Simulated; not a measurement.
# Timings for C7H6O: r²SCAN, CCSD(T) and more

C7H6O (SMILES C#CC1C=CC(=O)C1) has 14 atoms, and is taken here as neutral and with spin multiplicity 1. A run at the CCSD(T)/def2-SVP level (142 basis functions) took 32 s, on 4 threads of an Arm Neoverse V2. Every run below took under a minute.

Neighbour distances: C–O 1.20 Å, C–C 1.21 to 1.54 Å, C–H 1.07 to 1.11 Å. Single points, run with an electronic-structure code. Each one ran with 4 threads of an Arm Neoverse V2.
- MP2 (def2-TZVPP, 332 functions; 8 frozen orbitals): 11 s; energy −344.79682 hartree, correlation energy −1.31600 hartree
- CCSD(T) (def2-SVP, 142 functions; 8 frozen orbitals): 32 s; energy −344.26574 hartree, correlation energy −1.17428 hartree

No cost ratio is given, since the runs differ in settings.

Another geometry was used too. Neighbour distances: C–O 1.21 Å, C–C 1.20 to 1.54 Å, C–H 1.05 to 1.10 Å. Single point, run with an electronic-structure code. Settings: def2-SVP (142 functions); no search from other starts. r²SCAN-D4 took 2.0 s on 4 threads of an Arm Neoverse V2. Result: energy −345.03008 hartree.

The CCSD(T)/def2-SVP run was launched with `dft run input.yaml --threads 4 --pin off --max-ram 7830MiB --events-out events.jsonl --progress --plain --runs-dir runs`.

Each time is the wall time of a single run on a host shared with other jobs, which makes it rough. The program was a development build of December 2026, and later builds may differ in speed. Unless noted, its times include a search for a lower state from other starts. Results belong to these settings; their convergence is not shown here.
